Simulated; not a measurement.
# The cost of calculations on C2H8N2Sn

C2H8N2Sn (SMILES CC[NH][Sn][NH2]) has 13 atoms, and is taken here as neutral and with spin multiplicity 3, which need not be its ground state. A run at the PBE0/def2-SVPD level (176 basis functions) needed 37 s, on 2 threads of an Arm Neoverse V1. Every run below took under a minute.

Neighbour distances include: Sn–N 2.04 to 2.05 Å, C–N 1.44 Å, C–C 1.53 Å, N–H 1.01 to 1.02 Å. Single point, computed with an electronic-structure code. Settings: def2-SVPD (176 functions); unrestricted; core potential. PBE0 took 37 s on 2 threads of an Arm Neoverse V1. Result: energy −404.38418 hartree.

Another geometry was used too. Neighbour distances include: Sn–N 2.04 to 2.05 Å, C–N 1.45 Å, C–C 1.53 Å, N–H 1.01 Å. Single point, computed with an electronic-structure code. Settings: def2-SVP (122 functions); unrestricted; no search from other starts; core potential. r²SCAN-D4 took 7.5 s on 2 threads of an Arm Neoverse V1. Result: energy −404.55543 hartree.

The PBE0/def2-SVPD run was launched with `dft run input.yaml --threads 2 --pin off --max-ram 5220MiB --events-out events.jsonl --progress --plain --runs-dir runs`.

Each time is the wall time of a single run on a host shared with other jobs, which makes it rough. The times of the program are those of a development build of December 2026. Unless noted, its times include a search for a lower state from other starts. The results hold for the settings shown, and need not be converged.
